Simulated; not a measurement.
# How long does HSE06 take for Ge23SiO48?

The system is a periodic cell of composition Ge23SiO48. A run at the HSE06 level (72 atoms, 1×1×1 k mesh) took 62 s, on one NVIDIA H100 GPU and 2 threads of an AMD EPYC 7R13 (Zen 3). Every run below took under five minutes.

Cell: 72 atoms, space group C2, edges of 9.966, 9.978 and 11.359 Å, angles of 90°, 90° and 120°, 13.58 Å³ per atom. Single point with forces, populations and analysis of states, computed with an electronic-structure code. Settings: plane waves to 420 eV with PAW; a 1×1×1 k mesh; no spin polarisation. HSE06 took 62 s on one NVIDIA H100 GPU and 2 threads of an AMD EPYC 7R13 (Zen 3). Result: gap 5.36 eV, largest force 0.448 eV/Å.

Starting cell: 72 atoms, edges of 9.977, 9.977 and 11.349 Å, angles of 90°, 90° and 120°, 13.59 Å³ per atom. Relaxation of the atoms and part of the cell, computed with an electronic-structure code. Further output: populations. Settings: plane waves to 420 eV with PAW; a 1×1×1 shifted k mesh; no spin polarisation; symmetry off. PBEsol took 18 s on one NVIDIA H100 GPU and 2 threads of an AMD EPYC 7R13 (Zen 3). Result: relaxed volume 13.58 Å³/atom, gap 4.25 eV.

The HSE06 run was launched with `dft run in.yaml --threads 2 --pin off --max-ram 20900MiB --runs-dir r --events-out ev --progress --plain --backend cuda --devices 0, --max-vram 18GiB`.

Each time is the wall time of a single run on a host shared with other jobs, which makes it rough. Other jobs may have used the GPU too. The program was a development build of December 2026, and later builds may differ in speed. Gaps are read on the k mesh, which can miss the band edges. The 1×1×1 mesh is coarse, and a denser one would cost more. Results belong to these settings; their convergence is not shown here.
